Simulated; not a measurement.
# K17 at 6 levels of theory: results, times and hardware

K17 has 17 atoms, and is taken here as neutral and with spin multiplicity 2. A run at the RPA@PBE/def2-SVP level (408 basis functions) took 14 s, on one NVIDIA H100 GPU and 2 threads of an AMD EPYC 7R13 (Zen 3), building on an earlier run. Every run below took under a minute.

Neighbour distances: K–K 4.22 to 5.07 Å. Single points, computed with an electronic-structure code. Settings: unrestricted; no search from other starts; started from an earlier run. Hardware for each run: one NVIDIA H100 GPU and 2 threads of an AMD EPYC 7R13 (Zen 3).

| Method | Basis | Energy (hartree) | Correlation energy (hartree) | Dipole (D) | Wall time | Notes |
| --- | --- | --- | --- | --- | --- | --- |
| PBE | def2-TZVP (561 functions) | −10195.11562 | – | 0.58 | 17 s | density fitting; also forces |
| revPBE | def2-TZVP (561 functions) | −10197.07128 | – | – | 12 s | density fitting |
| r²SCAN | def2-TZVP (561 functions) | −10198.13720 | – | – | 58 s | density fitting |
| PBE0 | def2-TZVP (561 functions) | −10195.90498 | – | – | 17 s | density fitting |
| MP2 | def2-SVP (408 functions) | −10185.36077 | −0.97848 | – | 11 s | 85 frozen orbitals |
| RPA@PBE | def2-SVP (408 functions) | −10186.11568 | −1.81334 | – | 14 s | 85 frozen orbitals |

No ratio to PBE/def2-TZVP is drawn for the higher levels, since the runs differ in settings. ⟨S²⟩ of the unrestricted determinant reaches 5.57, against 0.75 for a pure spin state.

The RPA@PBE/def2-SVP run was launched with `dft run in.yaml --threads 2 --pin off --events-out ev --progress --plain --max-ram 22528MiB --backend cuda --devices 0, --max-vram 18GiB`.

Each time is the wall time of a single run on a shared host, where other jobs can slow it. Other jobs may have used the GPU too. The times of the program are those of a development build of December 2026. Results belong to these settings; their convergence is not shown here.
